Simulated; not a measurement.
# The cost of calculations on C4H7NOSi2

C4H7NOSi2 (SMILES N#CC#C[SiH2]CO[SiH3]) has 15 atoms, and is taken here as neutral and with spin multiplicity 1. A run at the CCSD(T)/def2-SVP level (155 basis functions) finished in 37 s, on 4 threads of an Arm Neoverse V1. Every run below took under a minute.

Neighbour distances include: Si–O 1.67 Å, Si–C 1.85 to 1.90 Å, C–O 1.42 Å, C–N 1.16 Å. Single points, computed with an electronic-structure code. Each run used 4 threads of an Arm Neoverse V1.

| Method | Basis | Energy (hartree) | Correlation energy (hartree) | Wall time | Notes |
| --- | --- | --- | --- | --- | --- |
| MP2 | def2-TZVPP (368 functions) | −864.10054 | −1.28290 | 12 s | 16 frozen orbitals |
| CCSD(T) | def2-SVP (155 functions) | −863.41956 | −1.14358 | 37 s | 16 frozen orbitals |

No ratio is drawn from the two times, since the runs differ in settings.

Another geometry was used too. Neighbour distances include: Si–O 1.62 Å, Si–C 1.85 to 1.91 Å, C–O 1.41 Å, C–N 1.15 Å. Single point, run with an electronic-structure code. Settings: def2-SVP (155 functions); no search from other starts. r²SCAN-D4 took 2.1 s on 4 threads of an Arm Neoverse V1. Result: energy −864.91314 hartree.

The CCSD(T)/def2-SVP run was launched with `dft run input.yaml --threads 4 --pin off --max-ram 7830MiB --events-out events.jsonl --progress --plain --runs-dir runs`.

Times are wall-clock times, each measured once on a host shared with other jobs, which makes it rough. The program was a development build of December 2026, and later builds may differ in speed. Unless noted, its times include a search for a lower state from other starts. Results belong to these settings; their convergence is not shown here.
